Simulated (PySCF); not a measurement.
# Timings for GdHO2: BLYP and M06-L

GdHO2 has 4 atoms, and is taken here with a charge of −1 and with spin multiplicity 1. A run at the M06-L level (64 basis functions) needed 3.7 s in PySCF, on 2 threads of an Intel Xeon Platinum 8375C (Ice Lake), building on an earlier run. Every run below took under ten seconds.

Neighbour distances: Gd–O 2.04 to 2.28 Å, O–H 0.96 Å. Single points with forces, run with PySCF 2.14.0. Settings: Gd lcecp-0-SVP with ECP54, O def2-SVP, H def2-SVP (64 functions); density fitting; 8 f electrons in the core, outside the multiplicity; started from an earlier run. Each one ran with 2 threads of an Intel Xeon Platinum 8375C (Ice Lake).

| Method | Energy (hartree) | HOMO–LUMO gap (eV) | Wall time |
| --- | --- | --- | --- |
| BLYP | −180.81573 | 0.56 | 3.1 s |
| M06-L | −180.82798 | 1.17 | 3.7 s |

No ratio is drawn from the two times, because of a start from an earlier run. The highest filled level lies above zero in at least one run, where the extra charge is then held only by the finite basis.

The M06-L run was launched with `OMP_NUM_THREADS=2 python run.py`.

Times are wall-clock times, each measured once on a shared host, where other jobs can slow it. The results hold for the settings shown, and need not be converged.
